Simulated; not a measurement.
How long does PBE0 take for Al3H3?

Al3H3 has 6 atoms, and is taken here as neutral and with spin multiplicity 3, which need not be its ground state. A run at the PBE0-D4/def2-TZVP level (129 basis functions) finished in 4.8 s, on 4 threads of an Arm Neoverse V2. Every run below took under ten seconds.

Neighbour distances: Al–Al 2.47 to 2.69 Å, Al–H 1.62 Å. No bond of normal length joins Al3H2 and H, which come within 1.94 Å. Single points, run with an electronic-structure code. Settings: def2-TZVP (129 functions); unrestricted; no search from other starts. Each run used 4 threads of an Arm Neoverse V2.

Method     Energy (hartree)  Wall time  Notes
PBE-D4     −728.58968        3.1 s      started from an earlier run
r²SCAN-D4  −728.91198        8.5 s      started from an earlier run
PBE0-D4    −728.65246        4.8 s

No ratio to PBE-D4 is drawn for r²SCAN-D4 or PBE0-D4, because of different settings or a start from an earlier run.

The PBE0-D4 run was launched with:
    dft run in.yaml --threads 4 --pin off --events-out ev --progress --plain --max-ram 3916MiB

Times are wall-clock times, each measured once on a shared host, where other jobs can slow it. The program was a development build of December 2026, and later builds may differ in speed. The results hold for the settings shown, and need not be converged.
